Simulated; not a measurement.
# Al3Cl at 11 levels of theory: results, times and hardware

Al3Cl has 4 atoms, and is taken here as neutral and with spin multiplicity 1. A run at the CCSD(T)/def2-TZVPP level (168 basis functions) finished in 9.0 s, on 4 threads of an Arm Neoverse V2, building on an earlier run. Every run below took under ten seconds.

Neighbour distances: Al–Cl 2.12 Å, Al–Al 2.42 to 2.56 Å. Single points, computed with an electronic-structure code. Settings: no search from other starts. Each one ran with 4 threads of an Arm Neoverse V2.

| Method | Basis | Energy (hartree) | Correlation energy (hartree) | HOMO–LUMO gap (eV) | Dipole (D) | Wall time | Notes |
| --- | --- | --- | --- | --- | --- | --- | --- |
| BLYP-D4 | def2-TZVP (148 functions) | −1187.56388 | – | 0.31 | – | 0.95 s | started from an earlier run |
| PBE-D4 | def2-TZVP (148 functions) | −1186.96084 | – | 0.36 | – | 0.95 s | started from an earlier run |
| r²SCAN-D4 | def2-TZVP (148 functions) | −1187.42610 | – | 0.51 | 1.81 | 2.4 s | started from an earlier run; also forces |
| HF | 6-31G (52 functions) | −1185.12832 | – | 5.42 | – | 0.20 s |  |
| B3LYP-D4 | def2-TZVP (148 functions) | −1187.61673 | – | 1.38 | – | 1.3 s | started from an earlier run |
| PBE0-D4 | def2-TZVP (148 functions) | −1187.05181 | – | 1.70 | – | 1.2 s | started from an earlier run |
| r²SCAN0-D4 | def2-TZVP (148 functions) | −1187.40400 | – | 1.77 | – | 2.5 s | started from an earlier run |
| PBE-QIDH | def2-TZVP (148 functions) | −1186.68546 | – | – | – | 2.4 s | 20 frozen orbitals; started from an earlier run |
| MP2 | def2-TZVP (148 functions) | −1185.67231 | −0.39736 | – | – | 1.1 s | 20 frozen orbitals; started from an earlier run |
| RPA@PBE | def2-TZVP (148 functions) | −1185.91690 | −0.68634 | – | – | 3.4 s | 20 frozen orbitals; started from an earlier run |
| CCSD(T) | def2-TZVPP (168 functions) | −1185.73775 | −0.46254 | – | – | 9.0 s | 20 frozen orbitals; started from an earlier run |

No ratio to PBE-D4/def2-TZVP is drawn for the higher levels, because of different settings or a start from an earlier run.

The CCSD(T)/def2-TZVPP run was launched with `dft run in.yaml --threads 4 --pin off --events-out ev --progress --plain --max-ram 3916MiB`.

Times are wall-clock times, each measured once on a host shared with other jobs, which makes it rough. The program was a development build of December 2026, and later builds may differ in speed. Results belong to these settings; their convergence is not shown here.
